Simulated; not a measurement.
# What r²SCAN and CCSD(T) cost for C5H5ClOS

C5H5ClOS (SMILES S=C1C=C(Cl)CCO1) has 13 atoms, and is taken here as neutral and with spin multiplicity 1. A run at the CCSD(T)/def2-SVP level (145 basis functions) needed 31 s, on 4 threads of an Arm Neoverse V1. Every run below took under a minute.

Neighbour distances include: C–Cl 1.73 Å, C–S 1.64 Å, C–O 1.35 to 1.43 Å, C–C 1.35 to 1.52 Å. Single points, computed with an electronic-structure code. Hardware for each run: 4 threads of an Arm Neoverse V1.
- MP2 (def2-TZVPP, 340 functions; 16 frozen orbitals): 13 s; energy −1125.62507 hartree, correlation energy −1.39093 hartree
- CCSD(T) (def2-SVP, 145 functions; 16 frozen orbitals): 31 s; energy −1124.83899 hartree, correlation energy −1.20633 hartree

No ratio is drawn from the two times, since the runs differ in settings.

Another geometry was used too. Neighbour distances include: C–Cl 1.72 Å, C–S 1.64 Å, C–O 1.34 to 1.42 Å, C–C 1.34 to 1.53 Å. Single point, computed with an electronic-structure code. Settings: def2-SVP (145 functions); no search from other starts. r²SCAN-D4 took 2.1 s on 4 threads of an Arm Neoverse V1. Result: energy −1126.46391 hartree.

The CCSD(T)/def2-SVP run was launched with `dft run input.yaml --threads 4 --pin off --max-ram 7830MiB --events-out events.jsonl --progress --plain --runs-dir runs`.

Each time is the wall time of a single run on a host shared with other jobs, which makes it rough. The times of the program are those of a development build of December 2026. Unless noted, its times include a search for a lower state from other starts. Results belong to these settings; their convergence is not shown here.
